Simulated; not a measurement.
# C4H12AuOP at 2 levels of theory: results, times and hardware

C4H12AuOP (SMILES C[O][Au-][P+](C)(C)C) has 19 atoms, and is taken here as neutral and with spin multiplicity 3, which need not be its ground state. A run at the ωB97M-V/def2-SVPD level (258 basis functions) needed 4.6 min, on 4 threads of an AMD EPYC 7R13 (Zen 3). Every run below took under five minutes.

Neighbour distances include: Au–P 2.21 Å, Au–O 1.98 Å, C–P 1.82 Å, C–O 1.39 Å. Single point with forces, run with an electronic-structure code. Settings: def2-SVPD (258 functions); unrestricted; core potential. ωB97M-V took 4.6 min on 4 threads of an AMD EPYC 7R13 (Zen 3). Result: energy −711.30998 hartree, dipole 1.16 D.

Another geometry was used too. Neighbour distances include: Au–P 2.15 Å, Au–O 1.93 Å, C–P 1.55 to 1.95 Å, C–O 1.24 Å. The geometry need not be a minimum. Single point, run with an electronic-structure code. Settings: def2-TZVPP (421 functions); unrestricted; core potential. r²SCANh-D3(BJ)-ATM took 20 s on one NVIDIA H100 GPU and 4 threads of an AMD EPYC 7R13 (Zen 3). Result: energy −711.67147 hartree.

The ωB97M-V/def2-SVPD run was launched with `dft run in.yaml --threads 4 --pin off --events-out ev --progress --plain --max-ram 66560MiB --backend cpu`.

Each time is the wall time of a single run on a shared host, where other jobs can slow it. Other jobs may have used the GPU too. The times of the program are those of a development build of December 2026. Unless noted, its times include a search for a lower state from other starts. The results hold for the settings shown, and need not be converged.
